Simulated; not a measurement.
# The cost of calculations on SnGeH4

SnGeH4 has 6 atoms, and is taken here as neutral and with spin multiplicity 1. A run at the CCSD(T)/def2-TZVPP level (154 basis functions) needed 30 s, on 1 thread of an Arm Neoverse V1. Every run below took under a minute.

Neighbour distances: Sn–Ge 2.99 Å, Sn–H 1.79 to 2.03 Å, Ge–H 1.60 to 1.73 Å. Single points, computed with an electronic-structure code. Settings: core potential. Each one ran with 1 thread of an Arm Neoverse V1.

| Method | Basis | Energy (hartree) | Correlation energy (hartree) | HOMO–LUMO gap (eV) | Dipole (D) | Wall time | Notes |
| --- | --- | --- | --- | --- | --- | --- | --- |
| PBE0 | def2-TZVPD (146 functions) | −2293.40335 | – | 3.77 | 1.31 | 6.6 s | also forces |
| CCSD(T) | def2-TZVPP (154 functions) | −2291.61311 | −0.62080 | – | – | 30 s | 13 frozen orbitals |

No cost ratio is given, since the runs differ in settings.

Another geometry was used too. Neighbour distances: Sn–Ge 3.13 Å, Sn–H 1.81 to 2.08 Å, Ge–H 1.59 to 1.89 Å. Single point, run with an electronic-structure code. Settings: def2-SVP (78 functions); no search from other starts; core potential. r²SCAN-D4 took 2.2 s on 1 thread of an Arm Neoverse V1. Result: energy −2293.45466 hartree.

The CCSD(T)/def2-TZVPP run was launched with `dft run input.yaml --threads 1 --pin off --max-ram 2610MiB --events-out events.jsonl --progress --plain --runs-dir runs`.

Times are wall-clock times, each measured once on a shared host, where other jobs can slow it. The times of the program are those of a development build of December 2026. Unless noted, its times include a search for a lower state from other starts. The results hold for the settings shown, and need not be converged.
